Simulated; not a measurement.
How long does CCSD(T) take for C2H7B4F?

C2H7B4F has 14 atoms, and is taken here as neutral and with spin multiplicity 1. A run at the CCSD(T)/def2-SVP level (133 basis functions) needed 16 s, on 4 threads of an Arm Neoverse V1, building on an earlier run. Every run below took under a minute.

Neighbour distances include: B–F 1.35 Å, C–C 1.43 Å, B–C 1.52 to 1.75 Å, B–B 1.74 to 1.80 Å. Single points, run with an electronic-structure code. Settings: no search from other starts; started from an earlier run. Each one ran with 4 threads of an Arm Neoverse V1.

Method     Basis                      Energy (hartree)  Correlation energy (hartree)  HOMO–LUMO gap (eV)  Dipole (D)  Wall time  Notes
PBE-D4     def2-TZVP (259 functions)  −279.46777        –                             4.87                1.87        3.4 s      also forces
r²SCAN-D4  def2-TZVP (259 functions)  −279.67445        –                             5.24                –           5.5 s
HSE06-D4   def2-TZVP (259 functions)  −279.48805        –                             6.08                –           4.0 s
LC-ωPBE    def2-TZVP (259 functions)  −279.63486        –                             11.53               –           3.5 s
PBE0-D4    def2-TZVP (259 functions)  −279.50557        –                             6.86                –           3.9 s
MP2        def2-TZVP (259 functions)  −279.11438        −1.01732                      –                   –           3.9 s      7 frozen orbitals
CCSD(T)    def2-SVP (133 functions)   −278.71268        −0.92430                      –                   –           16 s       7 frozen orbitals

No ratio to PBE-D4/def2-TZVP is drawn for the higher levels, since the runs differ in settings.

The CCSD(T)/def2-SVP run was launched with:
    dft run in.yaml --threads 4 --pin off --events-out ev --progress --plain --max-ram 4787MiB

Times are wall-clock times, each measured once on a host shared with other jobs, which makes it rough. The program was a development build of December 2026, and later builds may differ in speed. Results belong to these settings; their convergence is not shown here.
